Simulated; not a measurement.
How long does CCSDTQ take for ZrSi?

ZrSi has 2 atoms, and is taken here with a charge of +1 and with spin multiplicity 4, which need not be its ground state. A run at the CCSDTQ/def2-SVP level (49 basis functions) finished in 2.6 min, on one NVIDIA H100 GPU and 2 threads of an AMD EPYC 7R13 (Zen 3). Every run below took under five minutes.

Neighbour distances: Zr–Si 2.39 Å. Single points, computed with an electronic-structure code. Settings: core potential.

Method    Basis                      Energy (hartree)  Correlation energy (hartree)  Wall time  Hardware                                            Notes
LDA       def2-SVP (49 functions)    −334.73539        –                             6.5 s      1 thread, AMD EPYC 7R13 (Zen 3)                     unrestricted
PBE       def2-SVP (49 functions)    −335.88366        –                             16 s       1 thread, AMD EPYC 7R13 (Zen 3)                     unrestricted
r²SCAN    def2-SVP (49 functions)    −336.01050        –                             54 s       1 thread, AMD EPYC 7R13 (Zen 3)                     unrestricted
HF        def2-SVP (49 functions)    −335.00810        –                             6.0 s      1 thread, AMD EPYC 7R13 (Zen 3)                     unrestricted
B3LYP     def2-SVP (49 functions)    −336.04577        –                             10 s       1 thread, AMD EPYC 7R13 (Zen 3)                     unrestricted
PBE0      def2-SVP (49 functions)    −335.88212        –                             4.6 s      1 thread, AMD EPYC 7R13 (Zen 3)                     unrestricted
ωB97M-V   def2-SVP (49 functions)    −335.90372        –                             16 s       1 thread, AMD EPYC 7R13 (Zen 3)                     unrestricted
B2PLYP    def2-SVP (49 functions)    −335.72459        –                             22 s       1 thread, AMD EPYC 7R13 (Zen 3)                     9 frozen orbitals; unrestricted
RPA@PBE   def2-SVP (49 functions)    −335.22106        −0.25039                      17 s       1 thread, AMD EPYC 7R13 (Zen 3)                     9 frozen orbitals; unrestricted
CCSD(T)   def2-TZVPP (98 functions)  −335.28018        −0.17887                      53 s       1 × NVIDIA H100 + 2 threads, AMD EPYC 7R13 (Zen 3)  9 frozen orbitals; restricted open-shell; also forces
CCSDT(Q)  def2-TZVPP (98 functions)  −335.28465        −0.18334                      94 s       1 × NVIDIA H100 + 2 threads, AMD EPYC 7R13 (Zen 3)  9 frozen orbitals; restricted open-shell
CCSDTQ    def2-SVP (49 functions)    −335.14531        −0.15771                      2.6 min    1 × NVIDIA H100 + 2 threads, AMD EPYC 7R13 (Zen 3)  9 frozen orbitals; restricted open-shell

No ratio to PBE/def2-SVP is drawn for the higher levels, because of different hardware or settings or searches for a lower state. ⟨S²⟩ of the unrestricted determinant reaches 4.47, against 3.75 for a pure spin state. CCSDT(Q)/def2-TZVPP lies 4.47 millihartree below CCSD(T)/def2-TZVPP. The T1 diagnostic reaches 0.091, so coupled cluster is less dependable here than usual.

The CCSDTQ/def2-SVP run was launched with:
    dft run in.yaml --threads 2 --pin off --events-out ev --progress --plain --max-ram 16896MiB --backend cuda --devices 0, --max-vram 18GiB

Each time is the wall time of a single run on a shared host, where other jobs can slow it. Other jobs may have used the GPU too. The times of the program are those of a development build of December 2026. Unless noted, its times include a search for a lower state from other starts. The results hold for the settings shown, and need not be converged.
